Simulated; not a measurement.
# What r²SCAN and CCSD(T) cost for B2SiHF

B2SiHF (SMILES FB1B[Si]1) has 5 atoms, and is taken here as neutral and with spin multiplicity 3, which need not be its ground state. A run at the CCSD(T)/def2-TZVPP level (149 basis functions) needed 68 s, on 2 threads of an Arm Neoverse V1. Every run below took under five minutes.

Neighbour distances: B–Si 1.93 to 2.01 Å, B–F 1.34 Å, B–B 1.51 Å, B–H 1.16 Å. Single points, run with an electronic-structure code. Settings: unrestricted. Each run used 2 threads of an Arm Neoverse V1.
- r²SCAN-D4 (def2-SVP, 65 functions; no search from other starts): 1.9 s; energy −439.24080 hartree
- HF (STO-3G, 25 functions): 0.34 s; energy −432.83511 hartree

No cost ratio is given, since the runs differ in settings. ⟨S²⟩ of the unrestricted determinant reaches 2.21, against 2.00 for a pure spin state.

Another geometry was used too. Neighbour distances: B–Si 1.96 to 2.00 Å, B–F 1.31 Å, B–B 1.59 Å, B–H 1.19 Å. Single point, computed with an electronic-structure code. Settings: def2-TZVPP (149 functions); unrestricted. CCSD(T) (8 frozen orbitals) took 68 s on 2 threads of an Arm Neoverse V1. Result: energy −438.87957 hartree, correlation energy −0.57199 hartree.

Another geometry was used too. Neighbour distances: B–Si 1.87 to 2.43 Å, B–F 1.28 Å, B–B 1.53 Å, B–H 1.19 Å. Single point, run with an electronic-structure code. Settings: def2-TZVPD (166 functions); unrestricted. PBE0 took 35 s on 2 threads of an Arm Neoverse V1. Result: energy −439.31167 hartree.

The CCSD(T)/def2-TZVPP run was launched with `dft run input.yaml --threads 2 --pin off --max-ram 4350MiB --events-out events.jsonl --progress --plain --runs-dir runs`.

Each time is the wall time of a single run on a shared host, where other jobs can slow it. The program was a development build of December 2026, and later builds may differ in speed. Unless noted, its times include a search for a lower state from other starts. The results hold for the settings shown, and need not be converged.
